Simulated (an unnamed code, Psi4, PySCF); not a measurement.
Timings for C5H10O2: PBE, CCSD(T) and more

C5H10O2 (SMILES CC1CCOCO1) has 17 atoms, and is taken here as neutral and with spin multiplicity 1. A run at the CCSD(T)/def2-TZVPP level (357 basis functions) took 17 s in the unnamed code, on one NVIDIA H100 GPU and 2 threads of an AMD EPYC 7R13 (Zen 3).

Neighbour distances: C–O 1.39 to 1.43 Å, C–C 1.52 to 1.53 Å, C–H 1.09 to 1.10 Å. Single points, run with the unnamed code. Each one ran with one NVIDIA H100 GPU and 2 threads of an AMD EPYC 7R13 (Zen 3).

Method     Basis                       Energy (hartree)  Correlation energy (hartree)  HOMO–LUMO gap (eV)  Dipole (D)  Wall time  Notes
LDA        def2-TZVPP (357 functions)  −344.21444        –                             6.33                –           4.9 s
BLYP-D4    def2-TZVPP (357 functions)  −347.01124        –                             6.27                –           4.7 s
B97M-V     def2-TZVPP (357 functions)  −347.08089        –                             6.99                –           6.5 s
r²SCAN-D4  def2-TZVPP (357 functions)  −346.92964        –                             7.39                2.05        4.8 s      also forces
BHLYP-D4   def2-TZVPP (357 functions)  −346.93516        –                             10.85               –           6.5 s
HSE06-D4   def2-TZVPP (357 functions)  −346.71452        –                             7.95                –           6.5 s
PBE0-D4    def2-TZVPP (357 functions)  −346.73418        –                             8.72                –           6.0 s
PBE-QIDH   def2-TZVPP (357 functions)  −346.67671        –                             –                   –           4.4 s      7 frozen orbitals
MP2        def2-QZVPP (699 functions)  −346.43775        −1.41464                      –                   –           9.0 s      7 frozen orbitals
RPA@PBE    def2-TZVPP (357 functions)  −347.06226        −2.13160                      –                   –           5.5 s      7 frozen orbitals
CCSD(T)    def2-TZVPP (357 functions)  −346.43495        −1.42774                      –                   –           17 s       7 frozen orbitals

No ratio to LDA/def2-TZVPP is drawn for the higher levels, because of different settings or a GPU on a shared host.

Another geometry was used too. Neighbour distances: C–O 1.39 to 1.42 Å, C–C 1.51 to 1.52 Å, C–H 1.09 to 1.11 Å. Single points, computed with Psi4 1.11.

Method      Basis                   Energy (hartree)  Correlation energy (hartree)  HOMO–LUMO gap (eV)  Dipole (D)  Hardware                                             Notes
PBE         6-31G* (118 functions)  −346.54625        –                             7.56                1.76        1 thread, Intel Xeon Platinum 8259CL (Cascade Lake)  also forces
r²SCAN      6-31G* (118 functions)  −346.77843        –                             8.41                1.87        1 thread, Intel Xeon Platinum 8259CL (Cascade Lake)  also forces
HF          6-31G* (118 functions)  −344.87171        –                             17.80               2.26        1 thread, Intel Xeon 6975P-C (Granite Rapids)
B3LYP       6-31G* (125 functions)  −346.98544        –                             9.59                1.90        1 thread, Intel Xeon Platinum 8175M (Skylake)        Cartesian functions; also forces
DSD-PBEP86  6-31G* (118 functions)  −346.22733        –                             –                   –           1 thread, AMD EPYC 7571                              7 frozen orbitals; density fitting for correlation
MP2         6-31G* (118 functions)  −345.86313        −0.99141                      –                   –           1 thread, Intel Xeon 6975P-C (Granite Rapids)        7 frozen orbitals

No ratio to PBE is drawn for the higher levels, since the runs differ in hardware or settings.

Another geometry was used too. Neighbour distances: C–O 1.39 to 1.43 Å, C–C 1.53 to 1.54 Å, C–H 1.09 to 1.11 Å. Single points, run with PySCF 2.14.0. Settings: 6-31G* (118 functions).

Method  Energy (hartree)  HOMO–LUMO gap (eV)  Dipole (D)  Hardware                         Notes
PBE     −346.54122        7.21                1.87        1 thread, Intel Xeon at 2.7 GHz
r²SCAN  −346.77322        8.05                1.97        1 thread, Intel Xeon at 2.7 GHz
PBE0    −346.58109        9.79                2.04        1 thread, Intel Xeon at 2.7 GHz
B2PLYP  −346.58943        –                   –           1 thread, Arm Neoverse V2        7 frozen orbitals

The CCSD(T)/def2-TZVPP run was launched with:
    dft run in.yaml --threads 2 --pin off --events-out ev --progress --plain --max-ram 32768MiB --backend cuda --devices 0, --max-vram 18GiB

Each time is the wall time of a single run on a host shared with other jobs, which makes it rough. Other jobs may have used the GPU too. The unnamed code was a development build of December 2026, and later builds may differ in speed. Unless noted, its times include a search for a lower state from other starts. The results hold for the settings shown, and need not be converged.
